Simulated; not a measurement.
# How long does CCSDT(Q) take for C2HAl?

C2HAl has 4 atoms, and is taken here with a charge of +1 and with spin multiplicity 2. A run at the CCSDT(Q)/cc-pVTZ level (108 basis functions) took 36 s, on one NVIDIA H100 GPU and 2 threads of an AMD EPYC 7R13 (Zen 3).

Neighbour distances: Al–C 1.97 Å, C–C 1.22 Å, C–H 1.07 Å. Single points, run with an electronic-structure code.

| Method | Basis | Energy (hartree) | Correlation energy (hartree) | Wall time | Hardware | Notes |
| --- | --- | --- | --- | --- | --- | --- |
| PBE | cc-pVTZ (108 functions) | −318.63776 | – | 13 s | 1 × NVIDIA H100 + 2 threads, AMD EPYC 7R13 (Zen 3) | unrestricted |
| r²SCAN | cc-pVTZ (108 functions) | −318.80045 | – | 14 s | 1 × NVIDIA H100 + 2 threads, AMD EPYC 7R13 (Zen 3) | unrestricted |
| HF | cc-pVTZ (108 functions) | −317.91881 | – | 4.2 s | 1 thread, AMD EPYC 7R13 (Zen 3) | unrestricted |
| B3LYP | cc-pVTZ (108 functions) | −318.89810 | – | 12 s | 1 × NVIDIA H100 + 2 threads, AMD EPYC 7R13 (Zen 3) | unrestricted |
| HSE06 | cc-pVTZ (108 functions) | −318.65070 | – | 12 s | 1 × NVIDIA H100 + 2 threads, AMD EPYC 7R13 (Zen 3) | unrestricted |
| ωB97M-V | cc-pVTZ (108 functions) | −318.83318 | – | 10 s | 1 × NVIDIA H100 + 2 threads, AMD EPYC 7R13 (Zen 3) | unrestricted |
| B2PLYP | cc-pVTZ (108 functions) | −318.69870 | – | 12 s | 1 × NVIDIA H100 + 2 threads, AMD EPYC 7R13 (Zen 3) | 7 frozen orbitals; unrestricted |
| RPA@PBE | cc-pVTZ (108 functions) | −318.43378 | −0.54459 | 11 s | 1 × NVIDIA H100 + 2 threads, AMD EPYC 7R13 (Zen 3) | 7 frozen orbitals; unrestricted |
| MRCISD+Q(9,9) | cc-pVDZ (51 functions) | −318.18564 | – | 13 s | 1 thread, Arm Neoverse V1 | frozen core; restricted open-shell |
| CCSD(T) | cc-pVTZ (108 functions) | −318.26950 | −0.35068 | 16 s | 1 × NVIDIA H100 + 2 threads, AMD EPYC 7R13 (Zen 3) | 7 frozen orbitals; unrestricted |
| CCSD(T) | def2-QZVPP (214 functions) | −318.29439 | −0.36766 | 47 s | 4 threads, Arm Neoverse V2 | 7 frozen orbitals; unrestricted |
| CCSDT(Q) | cc-pVTZ (108 functions) | −318.27179 | −0.35297 | 36 s | 1 × NVIDIA H100 + 2 threads, AMD EPYC 7R13 (Zen 3) | 7 frozen orbitals; unrestricted |

No ratio to PBE/cc-pVTZ is drawn for the higher levels, because of different hardware or settings or searches for a lower state. CCSDT(Q)/cc-pVTZ lies 2.29 millihartree below CCSD(T)/cc-pVTZ. A busy host probably lengthened several of these runs.

The CCSDT(Q)/cc-pVTZ run was launched with `dft run in.yaml --threads 2 --pin off --events-out ev --progress --plain --max-ram 24576MiB --backend cuda --devices 0, --max-vram 18GiB`.

Times are wall-clock times, each measured once on a shared host, where other jobs can slow it. Other jobs may have used the GPU too. The program was a development build of December 2026, and later builds may differ in speed. Unless noted, its times include a search for a lower state from other starts. Results belong to these settings; their convergence is not shown here.
